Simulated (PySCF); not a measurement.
C3H3: results and run times by method

C3H3 has 6 atoms, and is taken here with a charge of +1 and with spin multiplicity 3, which need not be its ground state. A run at the PBE0-D3(BJ)/ma-def2-TZVP level (123 basis functions) took 4.9 s in PySCF, on 1 thread of an Arm Neoverse N1.

Neighbour distances: C–C 1.32 to 1.46 Å, C–H 1.09 to 1.10 Å. Single points, run with PySCF 2.14.0 (with in-house routines). Settings: ma-def2-TZVP (123 functions); unrestricted; density fitting. Hardware for each run: 1 thread of an Arm Neoverse N1.

Method       Energy (hartree)  Wall time
TPSS-D3(BJ)  −115.61209        18 s
M06-2X       −115.52306        26 s
PBE0-D3(BJ)  −115.43545        4.9 s

With matching settings and hardware, M06-2X took about 1.5 times as long as TPSS-D3(BJ). No ratio to TPSS-D3(BJ) is drawn for PBE0-D3(BJ), since the runs differ in settings.

Times are wall-clock times, each measured once on a host shared with other jobs, which makes it rough. The results hold for the settings shown, and need not be converged.
